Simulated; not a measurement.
# C2H5GaGe at 2 levels of theory: results, times and hardware

C2H5GaGe has 9 atoms, and is taken here as neutral and with spin multiplicity 1. A run at the r²SCAN-D4/def2-SVP level (117 basis functions) needed 2.9 s, on 2 threads of an Intel Xeon Platinum 8375C (Ice Lake). Every run below took under ten seconds.

Neighbour distances include: Ga–Ge 2.95 Å, Ge–C 1.97 Å, Ga–C 2.02 Å, C–C 1.35 Å. Single points, run with an electronic-structure code. Hardware for each run: 2 threads of an Intel Xeon Platinum 8375C (Ice Lake).

| Method | Basis | Energy (hartree) | HOMO–LUMO gap (eV) | Wall time | Notes |
| --- | --- | --- | --- | --- | --- |
| r²SCAN-D4 | def2-SVP (117 functions) | −4080.35315 | 2.47 | 2.9 s | no search from other starts |
| HF | STO-3G (51 functions) | −4030.22220 | – | 1.0 s |  |

No ratio is drawn from the two times, since the runs differ in settings.

The r²SCAN-D4/def2-SVP run was launched with `dft run input.yaml --threads 2 --pin off --max-ram 4350MiB --events-out events.jsonl --progress --plain --runs-dir runs`.

Times are wall-clock times, each measured once on a host shared with other jobs, which makes it rough. The program was a development build of December 2026, and later builds may differ in speed. Unless noted, its times include a search for a lower state from other starts. The results hold for the settings shown, and need not be converged.
